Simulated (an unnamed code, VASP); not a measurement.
# MnBr2: results and run times by method

The system is a crystal of composition MnBr2. A run at the HSE06 level (3 atoms, 6×6×4 k mesh) needed 1.8 min in the unnamed code, on one NVIDIA H100 GPU and 2 threads of an AMD EPYC 7R13 (Zen 3).

Cell: 3 atoms, space group P-3m1, edges of 3.820, 3.820 and 6.190 Å, angles of 90°, 90° and 120°, 26.08 Å³ per atom. Single points with forces and stress, run with the unnamed code. Settings: spin-polarised.
- LDA (all-electron LAPW; 8×8×5 mesh; also bands on a path): 21 s on 4 threads of an AMD EPYC 7R43 (Zen 3); gap 1.10 eV, pressure −3.5 GPa, largest force 0.546 eV/Å, net moment 5.00 μB
- PBEsol (all-electron LAPW; 8×8×5 mesh; also bands on a path): 25 s on 4 threads of an AMD EPYC 7R43 (Zen 3); gap 1.36 eV, pressure −1.4 GPa, largest force 0.399 eV/Å, net moment 5.00 μB
- r²SCAN (plane waves to 500 eV with PAW; 8×8×4 mesh; also populations): 17 s on 2 threads of an Arm Neoverse V1; gap 2.50 eV, pressure 0.6 GPa, largest force 0.236 eV/Å, net moment 5.00 μB
- HSE06 (plane waves to 420 eV with PAW; 6×6×4 mesh; also bands on a path): 1.8 min on one NVIDIA H100 GPU and 2 threads of an AMD EPYC 7R13 (Zen 3); gap 3.91 eV, pressure 1.2 GPa, largest force 0.239 eV/Å, net moment 5.00 μB
- PBE0 (plane waves to 420 eV with PAW; 6×6×4 mesh; also bands on a path): 86 s on one NVIDIA H100 GPU and 2 threads of an AMD EPYC 7R13 (Zen 3); gap 4.66 eV, pressure 1.2 GPa, largest force 0.234 eV/Å, net moment 5.00 μB

No ratio to LDA is drawn for r²SCAN, HSE06 or PBE0, since the runs differ in hardware and settings.

The starting cell is the same as above. Relaxation of cell and atoms, run with VASP 6.6.1. Further output: populations. Settings: plane waves to 600 eV with PAW (Br, Mn_pv); a 6×6×4 k mesh; spin-polarised. r²SCAN result: relaxed volume 28.09 Å³/atom, gap 2.64 eV, net moment 5.00 μB.

r²SCAN includes a first step with PBE.

Each step of the r²SCAN (VASP) run was launched with `mpirun -np 1 vasp_std > vasp.out`.

Times are wall-clock times, each measured once on a shared host, where other jobs can slow it. Other jobs may have used the GPU too. The unnamed code was a development build of December 2026, and later builds may differ in speed. With spin, its times can include a search for a lower state. Gaps are read on the k mesh, which can miss the band edges. Some runs may not have reached the lowest state. The results hold for the settings shown, and need not be converged.
